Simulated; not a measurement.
# C3H4ClF at 2 levels of theory: results, times and hardware

C3H4ClF (SMILES CC(F)=CCl) has 9 atoms, and is taken here as neutral and with spin multiplicity 3, which need not be its ground state. A run at the PBE0/def2-TZVPD level (233 basis functions) took 11 s, on 2 threads of an Arm Neoverse V2.

Neighbour distances: C–Cl 1.75 Å, C–F 1.36 Å, C–C 1.35 to 1.50 Å, C–H 1.10 to 1.11 Å. Single point, run with an electronic-structure code. Settings: def2-TZVPD (233 functions); unrestricted. PBE0 took 11 s on 2 threads of an Arm Neoverse V2. Result: energy −676.31145 hartree.

Another geometry was used too. Neighbour distances: C–Cl 1.71 Å, C–F 1.35 Å, C–C 1.33 to 1.48 Å, C–H 1.08 to 1.09 Å. Single point, computed with an electronic-structure code. Settings: def2-SVP (94 functions); unrestricted; no search from other starts. r²SCAN-D4 took 2.8 s on 2 threads of an Arm Neoverse V2. Result: energy −676.14262 hartree.

The PBE0/def2-TZVPD run was launched with `dft run input.yaml --threads 2 --pin off --max-ram 4350MiB --events-out events.jsonl --progress --plain --runs-dir runs`.

Times are wall-clock times, each measured once on a shared host, where other jobs can slow it. The program was a development build of December 2026, and later builds may differ in speed. Unless noted, its times include a search for a lower state from other starts. Results belong to these settings; their convergence is not shown here.
